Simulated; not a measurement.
# How long does CCSD(T) take for C4H4O5?

C4H4O5 (SMILES O=COC1COC(=O)O1) has 13 atoms, and is taken here as neutral and with spin multiplicity 1. A run at the CCSD(T)/def2-SVP level (146 basis functions) finished in 52 s, on 4 threads of an Arm Neoverse V1. Every run below took under a minute.

Neighbour distances: C–O 1.19 to 1.43 Å, C–C 1.53 Å, C–H 1.11 to 1.12 Å. Single points, run with an electronic-structure code. Each run used 4 threads of an Arm Neoverse V1.
- MP2 (def2-TZVPP, 335 functions; 9 frozen orbitals): 11 s; energy −530.12718 hartree, correlation energy −1.77772 hartree
- CCSD(T) (def2-SVP, 146 functions; 9 frozen orbitals): 52 s; energy −529.21542 hartree, correlation energy −1.49832 hartree

No ratio is drawn from the two times, since the runs differ in settings.

Another geometry was used too. Neighbour distances: C–O 1.18 to 1.42 Å, C–C 1.54 Å, C–H 1.09 to 1.10 Å. Single point, computed with an electronic-structure code. Settings: def2-SVP (146 functions); no search from other starts. r²SCAN-D4 took 2.1 s on 4 threads of an Arm Neoverse V1. Result: energy −530.30153 hartree.

The CCSD(T)/def2-SVP run was launched with `dft run input.yaml --threads 4 --pin off --max-ram 7830MiB --events-out events.jsonl --progress --plain --runs-dir runs`.

Times are wall-clock times, each measured once on a host shared with other jobs, which makes it rough. The program was a development build of December 2026, and later builds may differ in speed. Unless noted, its times include a search for a lower state from other starts. The results hold for the settings shown, and need not be converged.
